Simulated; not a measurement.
# The cost of calculations on CH4AlNS

CH4AlNS has 8 atoms, and is taken here as neutral and with spin multiplicity 1. A run at the CCSD(T)/def2-TZVPP level (202 basis functions) took 64 s, on 2 threads of an Arm Neoverse V2. Every run below took under five minutes.

Neighbour distances include: C–S 1.63 Å, Al–N 1.81 Å, C–N 1.35 Å, Al–H 1.58 Å. Single points, run with an electronic-structure code. Settings: def2-TZVPP (202 functions). Hardware for each run: 2 threads of an Arm Neoverse V2.
- PBE-D4: 2.6 s; energy −735.53748 hartree
- r²SCAN-D4: 4.9 s; energy −735.85094 hartree
- B3LYP-D4: 3.2 s; energy −736.01488 hartree
- PBE0-D4: 3.6 s; energy −735.59510 hartree, HOMO–LUMO gap 4.32 eV
- ωB97M-V: 11 s; energy −735.87881 hartree
- CCSD(T) (12 frozen orbitals): 64 s; energy −734.85411 hartree, correlation energy −0.68333 hartree

With matching settings and hardware, r²SCAN-D4 took about 1.9 times as long as PBE-D4, ωB97M-V about 4.1 times and CCSD(T) about 25 times.

The CCSD(T) run was launched with `dft run in.yaml --threads 2 --pin off --events-out ev --progress --plain --max-ram 4352MiB`.

Times are wall-clock times, each measured once on a host shared with other jobs, which makes it rough. The times of the program are those of a development build of December 2026. Unless noted, its times include a search for a lower state from other starts. Results belong to these settings; their convergence is not shown here.
